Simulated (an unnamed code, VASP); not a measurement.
# Ga16N16H at 4 levels of theory: results, times and hardware

The system is a supercell of composition Ga16N16H with a charge of −1 per cell. A run at the HSE06 level (33 atoms, 1×1×1 shifted k mesh) finished in 22 s in the unnamed code, on 8 threads of an Intel Xeon Platinum 8559C (Emerald Rapids), building on an earlier run.

Cell: 33 atoms, edges of 6.437, 6.437 and 10.487 Å, angles of 90°, 90° and 120°, 11.40 Å³ per atom. Single points with forces, run with the unnamed code. Settings: a 1×1×1 shifted k mesh; no spin polarisation. Hardware for each run: 8 threads of an Intel Xeon Platinum 8559C (Emerald Rapids).

| Method | Basis | Gap (eV) | Largest force (eV/Å) | Wall time | Notes |
| --- | --- | --- | --- | --- | --- |
| PBE | PAW (an earlier set), 550 eV | 1.25 | 0.014 | 3.1 s |  |
| r²SCAN | PAW (an earlier set), 500 eV | 1.52 | 0.179 | 3.3 s |  |
| HSE06 | PAW (an earlier set), 420 eV | 2.23 | 0.464 | 22 s | started from an earlier run; also populations and analysis of states |

No ratio to PBE is drawn for r²SCAN or HSE06, since the runs differ in settings. At one k point in this cell, the results of HSE06 may be off.

Cell: 33 atoms, edges of 6.437, 6.437 and 10.487 Å, angles of 90°, 90° and 120°, 11.40 Å³ per atom. Its atoms' positions may differ from those above. Single points with forces and stress, computed with VASP 6.6.1. Settings: plane waves to 520 eV with PAW (Ga_d, H, N); a 1×1×1 k mesh; no spin polarisation.

| Method | Largest force (eV/Å) | Hardware | Notes |
| --- | --- | --- | --- |
| PBE | 0.017 | 1 MPI rank, Intel Xeon Platinum 8375C (Ice Lake) |  |
| PBE0 | 0.191 | 1 × NVIDIA H100 + 1 MPI rank, AMD EPYC 7R13 (Zen 3) | PRECFOCK = Fast; also fields on a grid |

The HSE06 run was launched with `dft run input.yaml --threads 8 --pin off --max-ram 18841MiB --backend cpu --events-out ev --progress --plain --runs-dir out`.

Each time is the wall time of a single run on a shared host, where other jobs can slow it. The times of the unnamed code are those of a development build of December 2026. Gaps lie between the cell's highest filled and lowest empty level on the k mesh. The 1×1×1 mesh is coarse, and a denser one would cost more. Results belong to these settings; their convergence is not shown here.
